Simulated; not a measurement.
# LiSnN3H6 at 2 levels of theory: results, times and hardware

The system is a periodic cell of composition LiSnN3H6. A run at the r²SCAN level (44 atoms, 4×4×3 k mesh) finished in 11 min, on 1 thread of an Arm Neoverse N1.

Cell: 44 atoms, space group P2_1/c, edges of 8.807, 7.785 and 12.101 Å, angles of 90°, 131.6° and 90°, 14.10 Å³ per atom. Single points with forces, stress, populations and field gradients, computed with an electronic-structure code. Settings: a 4×4×3 k mesh; no spin polarisation. Each one ran with 1 thread of an Arm Neoverse N1.
- PBE (plane waves to 420 eV with PAW): 5.4 min; gap 2.92 eV, pressure −0.2 GPa, largest force 0.180 eV/Å
- r²SCAN (plane waves to 500 eV with PAW): 11 min; gap 3.25 eV, pressure −1.9 GPa, largest force 0.343 eV/Å

No ratio is drawn from the two times, since the runs differ in settings.

The r²SCAN run was launched with `dft run input.yaml --threads 1 --pin off --max-ram 2560MiB --backend cpu --events-out ev --progress --plain --runs-dir out`.

Times are wall-clock times, each measured once on a shared host, where other jobs can slow it. The times of the program are those of a development build of December 2026. Gaps are read on the k mesh, which can miss the band edges. The results hold for the settings shown, and need not be converged.
